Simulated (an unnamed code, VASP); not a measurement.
# NiS2: results and run times by method

The system is a slab of composition NiS2. A run at the HSE06 level (3 atoms, 6×6×1 k mesh) needed 54 s in the unnamed code, on 4 threads of an Arm Neoverse V1.

Cell: 3 atoms, edges of 3.311, 3.311 and 29.306 Å, angles of 90°, 90° and 120°. Single points with forces and stress, run with the unnamed code. Settings: no spin polarisation.

| Method | Basis | k mesh | Gap (eV) | Largest force (eV/Å) | Wall time | Hardware | Notes |
| --- | --- | --- | --- | --- | --- | --- | --- |
| PBE | PAW, 420 eV | 6×6×1 | 0.77 | 0.055 | 1.3 s | 4 threads, Arm Neoverse V1 |  |
| r²SCAN | PAW, 500 eV | 12×12×1 | 0.64 | 0.001 | 10 s | 2 threads, AMD EPYC 7R13 (Zen 3) | also bands on a path |
| HF | PAW, 420 eV | 6×6×1 | 6.88 | 0.404 | 45 s | 1 × NVIDIA H100 + 2 threads, AMD EPYC 7R13 (Zen 3) | also bands on a path |
| HSE06 | PAW, 420 eV | 6×6×1 | 1.32 | 0.152 | 54 s | 4 threads, Arm Neoverse V1 |  |
| PBE0 | PAW, 420 eV | 6×6×1 | 1.97 | 0.160 | 34 s | 1 × NVIDIA H100 + 2 threads, AMD EPYC 7R13 (Zen 3) | also bands on a path |

On like hardware and at like settings, HSE06 took about 43 times as long as PBE. No ratio to PBE is drawn for r²SCAN or PBE0, since the runs differ in hardware and settings. From PBE to HSE06 the gap goes from 0.77 to 1.32 eV.

Another structure of this composition, at the start: 3 atoms, edges of 3.348, 3.348 and 29.306 Å, angles of 90°, 90° and 120°. Relaxations of the atoms and part of the cell, computed with the unnamed code. Settings: a 12×12×1 k mesh; no spin polarisation. Each run used one NVIDIA H100 GPU and 2 threads of an AMD EPYC 7R13 (Zen 3).

| Method | Basis | Gap (eV) | Wall time | Notes |
| --- | --- | --- | --- | --- |
| LDA | PAW, 420 eV | 0.49 | 14 s | also fields on a grid |
| r²SCAN | PAW, 500 eV | 0.64 | 15 s |  |

No cost ratio is given, since the runs differ in settings.

Cell: 3 atoms, edges of 3.311, 3.311 and 29.306 Å, angles of 90°, 90° and 120°. Single points with forces and stress, run with VASP 6.6.1. Settings: no spin polarisation. Each run used 1 MPI rank on an AMD EPYC (Zen 5).

| Method | Basis | k mesh | Gap (eV) | Largest force (eV/Å) |
| --- | --- | --- | --- | --- |
| PBE | PAW (Ni, S), 520 eV | 6×6×1 | 0.73 | 0.035 |
| r²SCAN | PAW (Ni, S), 580 eV | 9×9×1 | 0.63 | 0.035 |
| HSE06 | PAW (Ni, S), 520 eV | 6×6×1 | 1.26 | 0.198 |

The gap is 0.53 eV wider with HSE06 than with PBE.

The starting cell is the same as just above. Relaxation of the atoms and part of the cell, computed with the unnamed code. Settings: plane waves to 420 eV with PAW; a 6×6×1 k mesh; no spin polarisation. HSE06 took 84 s on one NVIDIA H100 GPU and 2 threads of an AMD EPYC 7R13 (Zen 3). Result: gap 1.32 eV.

The HSE06 (unnamed code, single point) run was launched with `dft run input.yaml --threads 4 --pin off --max-ram 4608MiB --backend cpu --events-out ev --progress --plain --runs-dir out`.

Each time is the wall time of a single run on a host shared with other jobs, which makes it rough. Other jobs may have used the GPU too. The unnamed code was a development build of December 2026, and later builds may differ in speed. Gaps lie between the cell's highest filled and lowest empty level on the k mesh. The results hold for the settings shown, and need not be converged.
